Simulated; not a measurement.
# How long does CCSD(T) take for CH2BO?

CH2BO has 5 atoms, and is taken here as neutral and with spin multiplicity 2. A run at the CCSD(T)/def2-TZVPP level (121 basis functions) took 19 s, on 2 threads of an Arm Neoverse V2.

Neighbour distances: C–O 1.34 Å, B–O 1.28 Å, C–H 1.08 Å. Single points, computed with an electronic-structure code. Settings: def2-TZVPP (121 functions); unrestricted. Each run used 2 threads of an Arm Neoverse V2.

| Method | Energy (hartree) | Correlation energy (hartree) | Wall time | Notes |
| --- | --- | --- | --- | --- |
| PBE-D4 | −139.14562 | – | 2.1 s |  |
| r²SCAN-D4 | −139.24095 | – | 3.8 s |  |
| B3LYP-D4 | −139.33170 | – | 1.6 s |  |
| PBE0-D4 | −139.15352 | – | 2.1 s |  |
| ωB97M-V | −139.27045 | – | 4.6 s |  |
| CCSD(T) | −139.03459 | −0.48783 | 19 s | 3 frozen orbitals |

No ratio to PBE-D4 is drawn for the higher levels, because of different settings or searches for a lower state.

The CCSD(T) run was launched with `dft run in.yaml --threads 2 --pin off --events-out ev --progress --plain --max-ram 4352MiB`.

Times are wall-clock times, each measured once on a shared host, where other jobs can slow it. The program was a development build of December 2026, and later builds may differ in speed. Unless noted, its times include a search for a lower state from other starts. Results belong to these settings; their convergence is not shown here.
